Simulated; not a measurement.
# CH3CuOSn: results and run times by method

CH3CuOSn has 7 atoms, and is taken here as neutral and with spin multiplicity 1. A run at the r²SCAN-D4/def2-SVP level (100 basis functions) took 2.0 s, on 2 threads of an Arm Neoverse V2. Every run below took under ten seconds.

Neighbour distances include: Cu–Sn 3.09 Å, Sn–C 2.28 Å, Cu–O 1.76 Å, Cu–C 2.22 Å. Single points, run with an electronic-structure code. Each run used 2 threads of an Arm Neoverse V2.
- r²SCAN-D4 (def2-SVP, 100 functions; no search from other starts; core potential): 2.0 s; energy −1969.57212 hartree
- HF (STO-3G, 58 functions): 4.8 s; energy −7696.48456 hartree

No cost ratio is given, since the runs differ in settings.

The r²SCAN-D4/def2-SVP run was launched with `dft run input.yaml --threads 2 --pin off --max-ram 4350MiB --events-out events.jsonl --progress --plain --runs-dir runs`.

Each time is the wall time of a single run on a shared host, where other jobs can slow it. The program was a development build of December 2026, and later builds may differ in speed. Unless noted, its times include a search for a lower state from other starts. Results belong to these settings; their convergence is not shown here.
